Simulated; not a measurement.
# NaRhPb2F6 at 2 levels of theory: results, times and hardware

The system is a crystal of composition NaRhPb2F6. A run at the r²SCAN level (10 atoms, 4×4×4 k mesh) finished in 9.3 s, on 1 thread of an Intel Xeon Platinum 8488C (Sapphire Rapids). Every run below took under five minutes.

Starting cell: 10 atoms, space group Fm-3m, edges of 5.730 Å, angles of 60°, 13.30 Å³ per atom. Relaxation of cell and atoms, computed with an electronic-structure code. Further output: DOS, Bader charges, populations and fields on a grid. Settings: plane waves to 420 eV with PAW; a 7×7×7 k mesh; no spin polarisation; started from an earlier run. PBE took 73 s on 2 threads of an Arm Neoverse V2. Result: relaxed volume 15.75 Å³/atom, no gap.

Another cell: 10 atoms, space group Fm-3m, edges of 5.709 Å, angles of 60°, 13.15 Å³ per atom. Single point with forces and stress, computed with an electronic-structure code. Settings: plane waves to 500 eV with PAW; a 4×4×4 k mesh; no spin polarisation. r²SCAN took 9.3 s on 1 thread of an Intel Xeon Platinum 8488C (Sapphire Rapids). Result: no gap, pressure 20.1 GPa, largest force 2.328 eV/Å.

The forces show that the atoms are well away from equilibrium.

The r²SCAN run was launched with `dft run input.yaml --threads 1 --pin off --max-ram 2560MiB --backend cpu --events-out ev --progress --plain --runs-dir out`.

Each time is the wall time of a single run on a shared host, where other jobs can slow it. The program was a development build of December 2026, and later builds may differ in speed. Results belong to these settings; their convergence is not shown here.
